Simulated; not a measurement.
# What HSE06 and PBE0-DH cost for ZnB2HOI

ZnB2HOI (SMILES I[B]1O[BH][Zn]1) has 6 atoms, and is taken here as neutral and with spin multiplicity 3, which need not be its ground state. A run at the PBE0-DH/def2-mTZVP level (134 basis functions) needed 28 s, on 4 threads of an Intel Xeon at 2.6 GHz.

Neighbour distances: B–I 2.13 Å, Zn–B 2.14 Å, B–O 1.38 to 1.39 Å, B–H 1.19 Å. Single points, run with an electronic-structure code. Settings: unrestricted; core potential. Each one ran with 4 threads of an Intel Xeon at 2.6 GHz.
- HSE06-D4 (def2-SVPD, 140 functions): 17 s; energy −2201.83800 hartree
- PBE0-DH (def2-mTZVP, 134 functions; 12 frozen orbitals; also forces): 28 s; energy −2201.94553 hartree

No ratio is drawn from the two times, since the runs differ in settings.

The PBE0-DH/def2-mTZVP run was launched with `dft run in.yaml --threads 4 --pin off --events-out ev --progress --plain --max-ram 10444MiB`.

Each time is the wall time of a single run on a host shared with other jobs, which makes it rough. The program was a development build of December 2026, and later builds may differ in speed. Unless noted, its times include a search for a lower state from other starts. The results hold for the settings shown, and need not be converged.
